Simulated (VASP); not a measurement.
# CuTe at 3 levels of theory: results, times and hardware

The system is a crystal of composition CuTe. A relaxation of cell and atoms at the r²SCAN level (2 atoms, 8×8×10 k mesh) needed 15 min in VASP, with 1 MPI rank on an Intel Xeon Platinum 8559C (Emerald Rapids).

Starting cell: 2 atoms, space group P6/mmm, edges of 3.655, 3.655 and 2.541 Å, angles of 90°, 90° and 120°, 14.69 Å³ per atom. Relaxations of cell and atoms, run with VASP 6.6.1. Settings: plane waves to 600 eV with PAW (Cu, Te); an 8×8×10 k mesh; no spin polarisation.

| Method | Relaxed volume (Å³/atom) | Gap (eV) | Wall time | Hardware |
| --- | --- | --- | --- | --- |
| PBE | 23.82 | none | 3.5 min | 1 MPI rank, AMD EPYC 9R45 (Zen 5) |
| MS2 | 21.43 | none | 22 min | 1 MPI rank, Intel Xeon Platinum 8559C (Emerald Rapids) |
| r²SCAN | 24.24 | none | 15 min | 1 MPI rank, Intel Xeon Platinum 8559C (Emerald Rapids) |

No ratio to PBE is drawn for MS2 or r²SCAN, since the runs differ in hardware and settings. The cell relaxes to 24.24 Å³ per atom with r²SCAN, against 23.82 with PBE.

The r²SCAN run was launched with `mpirun -np 1 vasp_std > vasp.out`.

Times are wall-clock times, each measured once on a host shared with other jobs, which makes it rough. The results hold for the settings shown, and need not be converged.
